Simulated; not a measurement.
# What PBE and r²SCAN cost for IrB

The system is a crystal of composition IrB. A relaxation of cell and atoms at the r²SCAN level (2 atoms, 12×12×12 k mesh) finished in 67 s, on 1 thread of an Arm Neoverse V2. Every run below took under five minutes.

Starting cell: 2 atoms, space group R-3m, edges of 4.222 Å, angles of 34.3°, 10.68 Å³ per atom. Relaxations of cell and atoms, run with an electronic-structure code. Settings: a 12×12×12 k mesh; no spin polarisation.
- PBE (plane waves to 420 eV with PAW): 31 s on 1 thread of an Intel Xeon Platinum 8488C (Sapphire Rapids); relaxed volume 10.80 Å³/atom, no gap
- r²SCAN (plane waves to 500 eV with PAW): 67 s on 1 thread of an Arm Neoverse V2; relaxed volume 10.66 Å³/atom, no gap

No ratio is drawn from the two times, since the runs differ in hardware and settings.

The r²SCAN run was launched with `dft run input.yaml --threads 1 --pin off --max-ram 3072MiB --backend cpu --events-out ev --progress --plain --runs-dir out`.

Each time is the wall time of a single run on a shared host, where other jobs can slow it. The times of the program are those of a development build of December 2026. Results belong to these settings; their convergence is not shown here.
